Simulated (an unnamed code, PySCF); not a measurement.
# What r²SCAN and CCSD(T) cost for C5H7Ga

C5H7Ga (SMILES C#[C][GaH][CH]=CC) has 13 atoms, and is taken here as neutral and with spin multiplicity 1. A run at the CCSD(T)/def2-SVP level (137 basis functions) needed 29 s in the unnamed code, on 2 threads of an Intel Xeon at 2.7 GHz.

Neighbour distances: Ga–C 1.93 to 1.95 Å, C–C 1.22 to 1.50 Å, Ga–H 1.57 Å, C–H 1.08 to 1.10 Å. Single points, computed with the unnamed code. Each run used 2 threads of an Intel Xeon at 2.7 GHz.
- MP2 (def2-TZVPP, 301 functions; 14 frozen orbitals): 15 s; energy −2117.67666 hartree, correlation energy −1.02380 hartree
- CCSD(T) (def2-SVP, 137 functions; 14 frozen orbitals): 29 s; energy −2117.13548 hartree, correlation energy −0.94583 hartree

No ratio is drawn from the two times, since the runs differ in settings.

Another geometry was used too. Neighbour distances: Ga–C 1.95 to 1.98 Å, C–C 1.24 to 1.52 Å, Ga–H 1.54 Å, C–H 1.06 to 1.15 Å. TDDFT calculation with polarisability, computed with PySCF 2.14.0 (with in-house routines). Settings: def2-SVPD (194 functions); density fitting; CAM-B3LYP (5 singlets and 2 triplets). Result: lowest singlet excitation 4.40 eV, HOMO–LUMO gap 7.79 eV.

Another geometry was used too. Neighbour distances: Ga–C 1.97 to 2.01 Å, C–C 1.21 to 1.49 Å, Ga–H 1.58 Å, C–H 1.06 to 1.09 Å. Single point, run with the unnamed code. Settings: def2-SVP (137 functions); no search from other starts. r²SCAN-D4 took 2.4 s on 2 threads of an Intel Xeon at 2.7 GHz. Result: energy −2118.97741 hartree.

The CCSD(T)/def2-SVP run was launched with `dft run input.yaml --threads 2 --pin off --max-ram 5220MiB --events-out events.jsonl --progress --plain --runs-dir runs`.

Each time is the wall time of a single run on a shared host, where other jobs can slow it. The times of the unnamed code are those of a development build of December 2026. Unless noted, its times include a search for a lower state from other starts. The results hold for the settings shown, and need not be converged.
